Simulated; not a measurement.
# The cost of calculations on CH3Si2

CH3Si2 (SMILES [SiH]C=[SiH-]) has 6 atoms, and is taken here with a charge of −1 and with spin multiplicity 3, which need not be its ground state. A run at the r²SCAN-D4/def2-SVPD level (92 basis functions) finished in 1.9 s, on 1 thread of an Intel Xeon 6975P-C (Granite Rapids). Every run below took under ten seconds.

Neighbour distances: Si–C 1.80 Å, Si–H 1.50 Å, C–H 1.10 Å. Single points, run with an electronic-structure code. Settings: unrestricted. Each run used 1 thread of an Intel Xeon 6975P-C (Granite Rapids).

| Method | Basis | Energy (hartree) | Wall time | Notes |
| --- | --- | --- | --- | --- |
| r²SCAN-D4 | def2-SVPD (92 functions) | −618.51866 | 1.9 s | no search from other starts |
| HF | STO-3G (26 functions) | −609.98293 | 0.20 s |  |

No cost ratio is given, since the runs differ in settings. The highest filled level lies above zero in at least one run, where the extra charge is then held only by the finite basis. ⟨S²⟩ of the unrestricted determinant reaches 2.50, against 2.00 for a pure spin state.

The r²SCAN-D4/def2-SVPD run was launched with `dft run input.yaml --threads 1 --pin off --max-ram 2610MiB --events-out events.jsonl --progress --plain --runs-dir runs`.

Each time is the wall time of a single run on a shared host, where other jobs can slow it. The times of the program are those of a development build of December 2026. Unless noted, its times include a search for a lower state from other starts. Results belong to these settings; their convergence is not shown here.
